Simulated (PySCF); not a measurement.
How long does PBE0 take for C3H5NSSeSi?

C3H5NSSeSi (SMILES [SiH3]Sc1cn[se]c1) has 12 atoms, and is taken here as neutral and with spin multiplicity 1. An NMR calculation at the PBE0/pcSseg-1 level (182 basis functions) needed 35 s in PySCF, on 1 thread of an Arm Neoverse V1. Every run below took under a minute.

Neighbour distances include: N–Se 1.78 Å, C–Se 1.84 Å, Si–S 2.16 Å, C–S 1.76 Å. NMR calculations, computed with PySCF 2.14.0 (with in-house routines). Settings: pcSseg-1 (182 functions); density fitting. Each one ran with 1 thread of an Arm Neoverse V1.

Method  Mean C shielding (ppm)  Mean H shielding (ppm)  HOMO–LUMO gap (eV)  Wall time  Notes
LDA     29.6                    24.60                   3.35                13 s       continuum solvent, acetone
PBE0    36.9                    25.33                   5.24                35 s       also field gradients and fields on a grid

No cost ratio is given, since the runs differ in settings.

Times are wall-clock times, each measured once on a host shared with other jobs, which makes it rough. Results belong to these settings; their convergence is not shown here.
